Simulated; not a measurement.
# InAlSiH4S: results and run times by method

InAlSiH4S has 8 atoms, and is taken here as neutral and with spin multiplicity 1. A run at the r²SCAN-D4/def2-SVP level (100 basis functions) needed 2.4 s, on 2 threads of an Arm Neoverse V2. Every run below took under ten seconds.

Neighbour distances include: In–Si 3.08 Å, In–Al 3.07 Å, Si–S 2.11 Å, Al–S 2.25 Å. Single points, run with an electronic-structure code. Hardware for each run: 2 threads of an Arm Neoverse V2.

| Method | Basis | Energy (hartree) | HOMO–LUMO gap (eV) | Wall time | Notes |
| --- | --- | --- | --- | --- | --- |
| r²SCAN-D4 | def2-SVP (100 functions) | −1122.38424 | 2.46 | 2.4 s | no search from other starts; core potential |
| HF | STO-3G (58 functions) | −6602.93772 | – | 0.50 s |  |

No ratio is drawn from the two times, since the runs differ in settings.

The r²SCAN-D4/def2-SVP run was launched with `dft run input.yaml --threads 2 --pin off --max-ram 4350MiB --events-out events.jsonl --progress --plain --runs-dir runs`.

Each time is the wall time of a single run on a host shared with other jobs, which makes it rough. The times of the program are those of a development build of December 2026. Unless noted, its times include a search for a lower state from other starts. Results belong to these settings; their convergence is not shown here.
